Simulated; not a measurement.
# The cost of calculations on C2H4FO

C2H4FO (SMILES [CH2+]OCF) has 8 atoms, and is taken here with a charge of +1 and with spin multiplicity 1. A run at the r²SCAN-D4/def2-SVP level (76 basis functions) finished in 1.3 s, on 1 thread of an Arm Neoverse V2. Every run below took under ten seconds.

Neighbour distances: C–F 1.33 Å, C–O 1.23 to 1.41 Å, C–H 1.09 to 1.10 Å. Single points, computed with an electronic-structure code. Hardware for each run: 1 thread of an Arm Neoverse V2.

| Method | Basis | Energy (hartree) | Wall time | Notes |
| --- | --- | --- | --- | --- |
| r²SCAN-D4 | def2-SVP (76 functions) | −253.01035 | 1.3 s | no search from other starts |
| HF | STO-3G (24 functions) | −248.74887 | 0.10 s |  |

No ratio is drawn from the two times, since the runs differ in settings.

The r²SCAN-D4/def2-SVP run was launched with `dft run input.yaml --threads 1 --pin off --max-ram 2610MiB --events-out events.jsonl --progress --plain --runs-dir runs`.

Each time is the wall time of a single run on a shared host, where other jobs can slow it. The program was a development build of December 2026, and later builds may differ in speed. Unless noted, its times include a search for a lower state from other starts. Results belong to these settings; their convergence is not shown here.
